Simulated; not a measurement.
# The cost of calculations on ZrO2

The system is a periodic cell of composition ZrO2. A run at the HSE06 level (96 atoms, 1×1×1 k mesh) took 44 s, on one NVIDIA GB300 GPU and 8 threads of an Arm Neoverse V2. Every run below took under a minute.

Cell: 96 atoms, space group P1, edges of 10.256, 10.423 and 10.992 Å, angles of 90°, 99.6° and 90°, 12.07 Å³ per atom. Single points with forces, populations and analysis of states, run with an electronic-structure code. Settings: plane waves to 420 eV with PAW; a 1×1×1 k mesh; no spin polarisation. Each run used one NVIDIA GB300 GPU and 8 threads of an Arm Neoverse V2.

| Method | Gap (eV) | Largest force (eV/Å) | Wall time | Notes |
| --- | --- | --- | --- | --- |
| PBEsol | 0.56 | 14.995 | 3.9 s | also stress |
| HSE06 | 1.59 | 15.522 | 44 s |  |

No ratio is drawn from the two times, since the runs differ in settings. From PBEsol to HSE06 the gap goes from 0.56 to 1.59 eV. The forces show that the atoms are well away from equilibrium.

Each time is the wall time of a single run on a shared host, where other jobs can slow it. Other jobs may have used the GPU too. The program was a development build of December 2026, and later builds may differ in speed. Gaps are read on the k mesh, which can miss the band edges. The results hold for the settings shown, and need not be converged.
